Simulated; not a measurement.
# C3H6F2O3S at 3 levels of theory: results, times and hardware

C3H6F2O3S (SMILES CS(=O)(=O)C(F)OCF) has 15 atoms, and is taken here as neutral and with spin multiplicity 1. A run at the CCSD(T)/def2-SVP level (160 basis functions) took 1.8 min, on 4 threads of an Arm Neoverse V1. Every run below took under five minutes.

Neighbour distances include: S–O 1.46 Å, C–S 1.78 to 1.85 Å, C–F 1.34 to 1.36 Å, C–O 1.37 to 1.39 Å. Single points, run with an electronic-structure code. Hardware for each run: 4 threads of an Arm Neoverse V1.
- MP2 (def2-TZVPP, 374 functions; 13 frozen orbitals): 19 s; energy −940.18157 hartree, correlation energy −1.89855 hartree
- CCSD(T) (def2-SVP, 160 functions; 13 frozen orbitals): 1.8 min; energy −938.98716 hartree, correlation energy −1.56203 hartree

No cost ratio is given, since the runs differ in settings.

Another geometry was used too. Neighbour distances include: S–O 1.43 Å, C–S 1.80 to 1.87 Å, C–F 1.36 to 1.37 Å, C–O 1.37 to 1.39 Å. Single point, computed with an electronic-structure code. Settings: def2-SVP (160 functions); no search from other starts. r²SCAN-D4 took 2.6 s on 4 threads of an Arm Neoverse V1. Result: energy −940.56564 hartree.

The CCSD(T)/def2-SVP run was launched with `dft run input.yaml --threads 4 --pin off --max-ram 7830MiB --events-out events.jsonl --progress --plain --runs-dir runs`.

Times are wall-clock times, each measured once on a host shared with other jobs, which makes it rough. The program was a development build of December 2026, and later builds may differ in speed. Unless noted, its times include a search for a lower state from other starts. The results hold for the settings shown, and need not be converged.
